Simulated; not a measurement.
# The cost of calculations on Co3Si

The system is a crystal of composition Co3Si. A relaxation of cell and atoms at the r²SCAN level (4 atoms, 6×6×6 k mesh) finished in 63 s, on 1 thread of an Arm Neoverse V2.

Starting cell: 4 atoms, space group Pm-3m, edges of 3.480 Å, angles of 90°, 10.54 Å³ per atom. Relaxations of cell and atoms, run with an electronic-structure code. Further output: populations. Settings: spin-polarised.

| Method | Basis | k mesh | Relaxed volume (Å³/atom) | Gap (eV) | Net moment (μB) | Wall time | Hardware |
| --- | --- | --- | --- | --- | --- | --- | --- |
| PBE | PAW, 420 eV | 14×14×14 | 10.53 | none | 1.30 | 54 s | 1 thread, Intel Xeon 6975P-C (Granite Rapids) |
| r²SCAN | PAW, 500 eV | 6×6×6 | 10.78 | none | 4.18 | 63 s | 1 thread, Arm Neoverse V2 |

No cost ratio is given, since the runs differ in hardware and settings.

The r²SCAN run was launched with `dft run input.yaml --threads 1 --pin off --max-ram 3072MiB --backend cpu --events-out ev --progress --plain --runs-dir out`.

Times are wall-clock times, each measured once on a host shared with other jobs, which makes it rough. The times of the program are those of a development build of December 2026. With spin, its times can include a search for a lower state. Some runs may not have reached the lowest state. Results belong to these settings; their convergence is not shown here.
